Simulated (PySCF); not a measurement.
# Timings for C7H5O7S: PBE, B3LYP and more

C7H5O7S (SMILES O=C(O)c1ccc(OS(=O)(=O)[O-])c(O)c1) has 20 atoms, and is taken here with a charge of −1 and with spin multiplicity 1. An NMR calculation at the B3LYP/pcSseg-1 level (287 basis functions) finished in 94 s in PySCF, on 1 thread of an AMD EPYC 9R14 (Zen 4). Every run below took under five minutes.

Neighbour distances include: S–O 1.44 to 1.68 Å, C–O 1.21 to 1.35 Å, C–C 1.38 to 1.46 Å, O–H 0.97 to 1.01 Å. NMR calculations, run with PySCF 2.14.0 (with in-house routines). Settings: pcSseg-1 (287 functions); density fitting. Each run used 1 thread of an AMD EPYC 9R14 (Zen 4).

| Method | Mean C shielding (ppm) | Mean H shielding (ppm) | HOMO–LUMO gap (eV) | Wall time |
| --- | --- | --- | --- | --- |
| PBE | 43.8 | 23.54 | 2.88 | 2.1 min |
| B3LYP | 39.1 | 23.60 | 4.37 | 94 s |
| PBE0 | 45.1 | 23.37 | 4.76 | 1.9 min |

No ratio to PBE is drawn for B3LYP or PBE0, because of possibly different loads on the hosts. A busy host probably lengthened the runs of PBE, B3LYP and PBE0.

Each time is the wall time of a single run on a shared host, where other jobs can slow it. The results hold for the settings shown, and need not be converged.
